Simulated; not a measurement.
# Timings for CH5Si2: BLYP, PBE0 and more

CH5Si2 (SMILES [SiH+]=C[SiH3]) has 8 atoms, and is taken here with a charge of +1 and with spin multiplicity 1. A geometry optimisation at the PBE0-D4/def2-TZVP level (135 basis functions) needed 42 s, on 2 threads of an Intel Xeon Platinum 8488C (Sapphire Rapids). Every run below took under a minute.

Neighbour distances at the start: Si–C 1.73 to 1.99 Å, Si–H 1.45 to 1.46 Å, C–H 1.09 Å. Geometry optimisations, run with an electronic-structure code.
- BLYP-D4 (def2-SVP, 75 functions): 58 s on 1 thread of an Arm Neoverse V1; energy −619.53240 hartree
- PBE0-D4 (def2-TZVP, 135 functions): 42 s on 2 threads of an Intel Xeon Platinum 8488C (Sapphire Rapids); energy −619.46860 hartree

No cost ratio is given, since the runs differ in hardware and settings.

Another geometry was used too. Neighbour distances: Si–C 1.73 to 1.98 Å, Si–H 1.45 to 1.46 Å, C–H 1.09 Å. Single point, computed with an electronic-structure code. Settings: def2-SVP (75 functions); no search from other starts. r²SCAN-D4 took 2.8 s on 1 thread of an Intel Xeon at 2.5 GHz (Skylake/Cascade Lake). Result: energy −619.39294 hartree.

The PBE0-D4/def2-TZVP run was launched with `dft run in.yaml --threads 2 --pin off --events-out ev --progress --plain --max-ram 4352MiB`.

Each time is the wall time of a single run on a shared host, where other jobs can slow it. The program was a development build of December 2026, and later builds may differ in speed. Unless noted, its times include a search for a lower state from other starts. Results belong to these settings; their convergence is not shown here.
